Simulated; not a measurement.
# How long does CCSDT(Q) take for GeSiH4?

GeSiH4 has 6 atoms, and is taken here with a charge of +1 and with spin multiplicity 2. A run at the CCSDT(Q)/cc-pVTZ level (133 basis functions) took 79 s, on one NVIDIA H100 GPU and 2 threads of an AMD EPYC 7R13 (Zen 3). Every run below took under five minutes.

Neighbour distances: Ge–Si 2.46 Å, Ge–H 1.59 Å, Si–H 1.49 Å. Single points, computed with an electronic-structure code. Settings: unrestricted.

| Method | Basis | Energy (hartree) | Correlation energy (hartree) | Wall time | Hardware | Notes |
| --- | --- | --- | --- | --- | --- | --- |
| PBE | cc-pVTZ (133 functions) | −2368.10177 | – | 21 s | 1 × NVIDIA H100 + 2 threads, AMD EPYC 7R13 (Zen 3) |  |
| B97M-V | cc-pVTZ (133 functions) | −2368.10769 | – | 13 s | 1 × NVIDIA H100 + 2 threads, AMD EPYC 7R13 (Zen 3) |  |
| r²SCAN | cc-pVDZ (65 functions) | −2368.44400 | – | 7.5 s | 1 thread, AMD EPYC 7R13 (Zen 3) | also forces |
| HF | cc-pVTZ (133 functions) | −2366.34547 | – | 3.6 s | 1 thread, AMD EPYC 7R13 (Zen 3) |  |
| B3LYP | cc-pVTZ (133 functions) | −2368.64859 | – | 19 s | 1 × NVIDIA H100 + 2 threads, AMD EPYC 7R13 (Zen 3) |  |
| PBE0 | cc-pVDZ (65 functions) | −2368.10126 | – | 3.2 s | 1 thread, AMD EPYC 7R13 (Zen 3) | also forces |
| ωB97M-V | cc-pVDZ (65 functions) | −2368.33678 | – | 13 s | 1 thread, AMD EPYC 7R13 (Zen 3) | also forces |
| B2PLYP | cc-pVTZ (133 functions) | −2368.03596 | – | 15 s | 1 × NVIDIA H100 + 2 threads, AMD EPYC 7R13 (Zen 3) | 19 frozen orbitals |
| RPA@PBE | cc-pVTZ (133 functions) | −2366.73709 | −0.43575 | 18 s | 1 × NVIDIA H100 + 2 threads, AMD EPYC 7R13 (Zen 3) | 19 frozen orbitals |
| CCSD(T) | cc-pVDZ (65 functions) | −2366.46323 | −0.20643 | 12 s | 1 thread, AMD EPYC 7R13 (Zen 3) | 19 frozen orbitals; also forces |
| CCSDT(Q) | cc-pVTZ (133 functions) | −2366.59085 | −0.24535 | 79 s | 1 × NVIDIA H100 + 2 threads, AMD EPYC 7R13 (Zen 3) | 19 frozen orbitals |

No ratio to PBE/cc-pVTZ is drawn for the higher levels, because of different hardware or settings or searches for a lower state. A busy host probably lengthened several of these runs.

Another geometry was used too. Neighbour distances: Ge–Si 2.37 Å, Ge–H 1.55 Å, Si–H 1.48 to 1.49 Å. Single points, computed with an electronic-structure code. Hardware for each run: 1 thread of an Arm Neoverse V2.

| Method | Basis | Energy (hartree) | Wall time | Notes |
| --- | --- | --- | --- | --- |
| PBE | cc-pVDZ (65 functions) | −2368.02951 | 2.1 s | unrestricted |
| FIC-NEVPT4(SD)(5,6) | STO-3G (31 functions) | −2339.53477 | 0.96 s | frozen core; restricted open-shell; no search from other starts |

No ratio is drawn from the two times, since the runs differ in settings.

The CCSDT(Q)/cc-pVTZ run was launched with `dft run in.yaml --threads 2 --pin off --events-out ev --progress --plain --max-ram 24576MiB --backend cuda --devices 0, --max-vram 18GiB`.

Each time is the wall time of a single run on a shared host, where other jobs can slow it. Other jobs may have used the GPU too. The program was a development build of December 2026, and later builds may differ in speed. Unless noted, its times include a search for a lower state from other starts. Results belong to these settings; their convergence is not shown here.
